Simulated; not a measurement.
# SiHOI: results and run times by method

SiHOI (SMILES O[Si]I) has 4 atoms, and is taken here as neutral and with spin multiplicity 3, which need not be its ground state. A run at the CCSD(T)/def2-TZVPP level (137 basis functions) needed 4.4 min, on 1 thread of an Intel Xeon at 2.5 GHz (Skylake/Cascade Lake). Every run below took under five minutes.

Neighbour distances: Si–I 2.54 Å, Si–O 1.64 Å, O–H 0.96 Å. Single points, run with an electronic-structure code. Settings: unrestricted. Each run used 1 thread of an Intel Xeon at 2.5 GHz (Skylake/Cascade Lake).
- r²SCAN-D4 (def2-SVP, 63 functions; no search from other starts; core potential): 6.2 s; energy −662.89494 hartree
- HF (STO-3G, 42 functions): 3.3 s; energy −7210.67049 hartree

No cost ratio is given, since the runs differ in settings. A busy host probably lengthened the run of HF/STO-3G.

Another geometry was used too. Neighbour distances: Si–I 2.50 Å, Si–O 1.68 Å, O–H 0.97 Å. Single point, computed with an electronic-structure code. Settings: def2-TZVPP (137 functions); unrestricted; core potential. CCSD(T) (10 frozen orbitals) took 4.4 min on 1 thread of an Intel Xeon at 2.5 GHz (Skylake/Cascade Lake). Result: energy −661.90150 hartree, correlation energy −0.81580 hartree.

Another geometry was used too. Neighbour distances: Si–I 2.56 Å, Si–O 1.66 Å, O–H 0.97 Å. Single point, run with an electronic-structure code. Settings: def2-TZVPD (151 functions); unrestricted; core potential. PBE0 took 17 s on 1 thread of an Intel Xeon at 2.5 GHz (Skylake/Cascade Lake). Result: energy −662.84859 hartree.

The CCSD(T)/def2-TZVPP run was launched with `dft run input.yaml --threads 1 --pin off --max-ram 2610MiB --events-out events.jsonl --progress --plain --runs-dir runs`.

Times are wall-clock times, each measured once on a host shared with other jobs, which makes it rough. The program was a development build of December 2026, and later builds may differ in speed. Unless noted, its times include a search for a lower state from other starts. The results hold for the settings shown, and need not be converged.
